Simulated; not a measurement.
# Li2HOI: results and run times by method

The system is a crystal of composition Li2HOI. A run at the HSE06 level (20 atoms, 2×4×4 k mesh) needed 3.6 min, on 6 threads of an AMD EPYC 9R45 (Zen 5). Every run below took under five minutes.

Cell: 20 atoms, space group Pnma, edges of 10.334, 5.554 and 6.665 Å, angles of 90°, 19.13 Å³ per atom. Single points with forces, stress, DOS, Bader charges, populations and fields on a grid, computed with an electronic-structure code. Settings: no spin polarisation. Hardware for each run: 6 threads of an AMD EPYC 9R45 (Zen 5).

| Method | Basis | k mesh | Gap (eV) | Pressure (GPa) | Largest force (eV/Å) | Wall time | Notes |
| --- | --- | --- | --- | --- | --- | --- | --- |
| r²SCAN | PAW (an earlier set), 500 eV | 4×6×4 | 4.99 | 0.0 | 0.002 | 53 s | also bands on a path |
| HSE06 | PAW (an earlier set), 420 eV | 2×4×4 | 5.45 | 0.0 | 0.122 | 3.6 min | also bands on a path |
| PBE0 | PAW (an earlier set), 420 eV | 2×4×4 | 6.15 | 0.0 | 0.124 | 99 s |  |

No ratio to r²SCAN is drawn for HSE06 or PBE0, since the runs differ in settings.

Starting cell: 20 atoms, space group Pnma, edges of 10.339, 5.567 and 6.643 Å, angles of 90°, 19.12 Å³ per atom. Relaxation of cell and atoms, run with an electronic-structure code. Settings: plane waves to 500 eV with PAW (an earlier set); a 4×4×4 k mesh; no spin polarisation. r²SCAN took 47 s on 6 threads of an AMD EPYC 9R45 (Zen 5). Result: relaxed volume 19.13 Å³/atom, gap 4.99 eV.

The HSE06 run was launched with `dft run input.yaml --threads 6 --pin off --max-ram 14336MiB --backend cpu --events-out ev --progress --plain --runs-dir out`.

Times are wall-clock times, each measured once on a host shared with other jobs, which makes it rough. The times of the program are those of a development build of December 2026. Gaps are read on the k mesh, which can miss the band edges. Results belong to these settings; their convergence is not shown here.
